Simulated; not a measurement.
# Timings for Ge2H4Cl: BLYP, CCSD(T) and more

Ge2H4Cl (SMILES [Cl][GeH][GeH3]) has 7 atoms, and is taken here as neutral and with spin multiplicity 2. A run at the CCSD(T)/def2-TZVPP level (194 basis functions) needed 5.5 min, on 4 threads of an Arm Neoverse V1. Every run below took under ten minutes.

Neighbour distances: Ge–Ge 2.44 Å, Ge–Cl 2.17 Å, Ge–H 1.53 to 1.55 Å. Single points, computed with an electronic-structure code. Settings: unrestricted. Each run used 4 threads of an Arm Neoverse V1.

| Method | Basis | Energy (hartree) | Correlation energy (hartree) | Dipole (D) | Wall time | Notes |
| --- | --- | --- | --- | --- | --- | --- |
| BLYP-D4 | def2-TZVPP (194 functions) | −4616.74754 | – | – | 3.0 s |  |
| revPBE-D4 | def2-TZVPP (194 functions) | −4616.24519 | – | – | 3.0 s |  |
| B97M-V | def2-TZVPP (194 functions) | −4615.74038 | – | – | 12 s |  |
| r²SCAN-D4 | def2-TZVPP (194 functions) | −4616.58846 | – | 1.97 | 8.0 s | also forces |
| CAM-B3LYP-D4 | def2-TZVPP (194 functions) | −4616.89085 | – | – | 7.0 s |  |
| HSE06-D4 | def2-TZVPP (194 functions) | −4615.95556 | – | – | 6.0 s |  |
| PBE0-D4 | def2-TZVPP (194 functions) | −4615.96273 | – | – | 5.5 s |  |
| B2PLYP | def2-TZVPP (194 functions) | −4615.76092 | – | – | 7.5 s | 23 frozen orbitals |
| MP2 | def2-QZVPP (368 functions) | −4613.92522 | −1.23052 | – | 26 s | 23 frozen orbitals |
| RPA@PBE | def2-TZVPP (194 functions) | −4613.65059 | −1.12494 | – | 4.8 s | 23 frozen orbitals |
| CCSD(T) | def2-TZVPP (194 functions) | −4613.34390 | −0.74648 | – | 5.5 min | 23 frozen orbitals |

No ratio to BLYP-D4/def2-TZVPP is drawn for the higher levels, because of different settings or searches for a lower state.

The CCSD(T)/def2-TZVPP run was launched with `dft run in.yaml --threads 4 --pin off --events-out ev --progress --plain --max-ram 10444MiB`.

Each time is the wall time of a single run on a shared host, where other jobs can slow it. The program was a development build of December 2026, and later builds may differ in speed. Unless noted, its times include a search for a lower state from other starts. The results hold for the settings shown, and need not be converged.
